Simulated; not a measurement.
What PBEsol and r²SCAN cost for Cu2InGaTe2Se2

The system is a crystal of composition Cu2InGaTe2Se2. A run at the r²SCAN level (8 atoms, 6×6×6 k mesh) finished in 2.7 min, on 2 threads of an Intel Xeon Platinum 8488C (Sapphire Rapids). Every run below took under five minutes.

Cell: 8 atoms, space group C2, edges of 6.004, 6.010 and 7.344 Å, angles of 114°, 114° and 90.3°, 27.06 Å³ per atom. Single points with forces, stress, Bader charges and fields on a grid, computed with an electronic-structure code. Settings: plane waves to 500 eV with PAW; a 6×6×6 k mesh; no spin polarisation. Each one ran with 2 threads of an Intel Xeon Platinum 8488C (Sapphire Rapids).

Method  Gap (eV)  Pressure (GPa)  Largest force (eV/Å)  Wall time
PBEsol  0.05      −3.1            0.074                 2.4 min
r²SCAN  0.15      −2.2            0.163                 2.7 min

No ratio is drawn from the two times, since the runs differ in settings. From PBEsol to r²SCAN the gap goes from 0.05 to 0.15 eV.

The r²SCAN run was launched with:
    dft run input.yaml --threads 2 --pin off --max-ram 4096MiB --backend cpu --events-out ev --progress --plain --runs-dir out

Each time is the wall time of a single run on a shared host, where other jobs can slow it. The times of the program are those of a development build of December 2026. Gaps are read on the k mesh, which can miss the band edges. Results belong to these settings; their convergence is not shown here.
